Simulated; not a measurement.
# C2H5LiO: results and run times by method

C2H5LiO has 9 atoms, and is taken here as neutral and with spin multiplicity 1. A run at the r²SCAN-D4/def2-SVP level (76 basis functions) took 1.9 s, on 1 thread of an Arm Neoverse V2. Every run below took under ten seconds.

Neighbour distances include: C–O 1.36 Å, C–C 1.32 Å, Li–O 1.85 Å, Li–C 2.35 Å. Single points, computed with an electronic-structure code. Each run used 1 thread of an Arm Neoverse V2.

| Method | Basis | Energy (hartree) | Wall time | Notes |
| --- | --- | --- | --- | --- |
| r²SCAN-D4 | def2-SVP (76 functions) | −161.67532 | 1.9 s | no search from other starts |
| HF | STO-3G (25 functions) | −158.83882 | 0.12 s |  |

No ratio is drawn from the two times, since the runs differ in settings.

The r²SCAN-D4/def2-SVP run was launched with `dft run input.yaml --threads 1 --pin off --max-ram 2610MiB --events-out events.jsonl --progress --plain --runs-dir runs`.

Each time is the wall time of a single run on a host shared with other jobs, which makes it rough. The times of the program are those of a development build of December 2026. Unless noted, its times include a search for a lower state from other starts. The results hold for the settings shown, and need not be converged.
